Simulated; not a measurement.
HfHOCl3: results and run times by method

HfHOCl3 has 6 atoms, and is taken here with a charge of −1 and with spin multiplicity 2. A run at the MP2/def2-SVP level (105 basis functions) needed 4.2 s, on 1 thread of an Intel Xeon 6975P-C (Granite Rapids). Every run below took under ten seconds.

Neighbour distances: Hf–Cl 2.44 to 2.46 Å, Hf–O 1.97 Å, O–H 0.96 Å. Single points, computed with an electronic-structure code. Settings: def2-SVP (105 functions); unrestricted; core potential. Hardware for each run: 1 thread of an Intel Xeon 6975P-C (Granite Rapids).

Method  Energy (hartree)  Correlation energy (hartree)  Wall time  Notes
PBE     −1503.66443       –                             3.6 s
HF      −1501.27426       –                             5.1 s
B3LYP   −1504.35102       –                             6.6 s
MP2     −1502.06028       −0.78602                      4.2 s      16 frozen orbitals

No ratio to PBE is drawn for B3LYP or MP2, because of searches for a lower state.

The MP2 run was launched with:
    dft run in.yaml --threads 1 --pin off --max-ram 3480MiB --events-out events.jsonl --progress --plain --runs-dir runs

Each time is the wall time of a single run on a host shared with other jobs, which makes it rough. The times of the program are those of a development build of December 2026. Unless noted, its times include a search for a lower state from other starts. Results belong to these settings; their convergence is not shown here.
